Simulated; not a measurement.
The cost of calculations on Be2Cl4

Be2Cl4 has 6 atoms, and is taken here with a charge of −1 and with spin multiplicity 2. A run at the CCSD(T)/def2-SVPD level (132 basis functions) finished in 50 s, on 4 threads of an Arm Neoverse V1, building on an earlier run. Every run below took under a minute.

Neighbour distances: Be–Cl 1.93 to 2.19 Å, Be–Be 2.38 Å. Single points, run with an electronic-structure code. Settings: unrestricted; no search from other starts; started from an earlier run. Each run used 4 threads of an Arm Neoverse V1.

Method     Basis                       Energy (hartree)  Correlation energy (hartree)  Wall time  Notes
PBE-D4     def2-TZVPD (228 functions)  −1869.88530       –                             4.9 s      also forces
revPBE-D4  def2-TZVPD (228 functions)  −1870.36484       –                             4.6 s
r²SCAN-D4  def2-TZVPD (228 functions)  −1870.56156       –                             11 s
B3LYP-D4   def2-TZVPD (228 functions)  −1870.77457       –                             8.5 s
PBE0-D4    def2-TZVPD (228 functions)  −1870.04531       –                             9.0 s
ωB97M-V    def2-TZVPD (228 functions)  −1870.59330       –                             22 s
MP2        def2-TZVPD (228 functions)  −1868.56278       −0.90610                      5.5 s      20 frozen orbitals
CCSD(T)    def2-SVPD (132 functions)   −1867.75032       −0.72395                      50 s       20 frozen orbitals

No ratio to PBE-D4/def2-TZVPD is drawn for the higher levels, since the runs differ in settings. The highest filled level lies above zero in at least one run, where the extra charge is then held only by the finite basis.

The CCSD(T)/def2-SVPD run was launched with:
    dft run in.yaml --threads 4 --pin off --events-out ev --progress --plain --max-ram 4787MiB

Times are wall-clock times, each measured once on a host shared with other jobs, which makes it rough. The times of the program are those of a development build of December 2026. The results hold for the settings shown, and need not be converged.
